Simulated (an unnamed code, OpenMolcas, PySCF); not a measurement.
# C2H6Zn at 10 levels of theory: results, times and hardware

C2H6Zn has 9 atoms, and is taken here with a charge of +1 and with spin multiplicity 2. A run at the CCSD(T)/cc-pVDZ level (101 basis functions) finished in 4.7 min in the unnamed code, on 1 thread of an Arm Neoverse V1.

Neighbour distances: Zn–C 1.94 Å, C–H 1.09 Å. Single points, computed with the unnamed code. Settings: unrestricted. Hardware for each run: 1 thread of an Arm Neoverse V1.

| Method | Basis | Energy (hartree) | Correlation energy (hartree) | Wall time | Notes |
| --- | --- | --- | --- | --- | --- |
| PBE | cc-pVDZ (101 functions) | −1858.52466 | – | 23 s |  |
| SVWN5 | cc-pVDZ (101 functions) | −1855.24309 | – | 17 s |  |
| HF | cc-pVDZ (101 functions) | −1856.74566 | – | 14 s |  |
| B3LYP | 6-31G* (78 functions) | −1858.60805 | – | 14 s |  |
| MP2 | cc-pVDZ (101 functions) | −1857.66175 | −0.91609 | 14 s | 7 frozen orbitals |
| CCSD(T) | cc-pVDZ (101 functions) | −1857.64751 | −0.90185 | 4.7 min | 7 frozen orbitals |

No ratio to PBE/cc-pVDZ is drawn for B3LYP/6-31G*, MP2/cc-pVDZ or CCSD(T)/cc-pVDZ, because of different settings or searches for a lower state. MP2/cc-pVDZ gives 102 % of the correlation energy of CCSD(T)/cc-pVDZ.

The geometry is the same as above. Single points, run with PySCF 2.14.0. Settings: cc-pVDZ (101 functions); unrestricted. Hardware for each run: 1 thread of an Arm Neoverse V2.

| Method | Energy (hartree) | Notes |
| --- | --- | --- |
| M06-L | −1858.85040 |  |
| B3LYP | −1858.96573 |  |
| B2PLYP | −1858.57049 | 7 frozen orbitals |

The geometry is the same as above. Single points, computed with OpenMolcas 26.06. Settings: cc-pVDZ (101 functions); unrestricted. Each run used 1 thread of an AMD EPYC 7R43 (Zen 3).

| Method | Energy (hartree) |
| --- | --- |
| PBE | −1858.52464 |
| r²SCAN | −1858.84601 |
| HF | −1856.74566 |
| PBE0 | −1858.55850 |

The CCSD(T)/cc-pVDZ run was launched with `dft run molecule.yaml --threads 1 --pin off --max-ram 3480MiB --events-out events.jsonl --progress --plain --runs-dir runs`.

Each time is the wall time of a single run on a host shared with other jobs, which makes it rough. The times of the unnamed code are those of a development build of December 2026. Unless noted, its times include a search for a lower state from other starts. The results hold for the settings shown, and need not be converged.
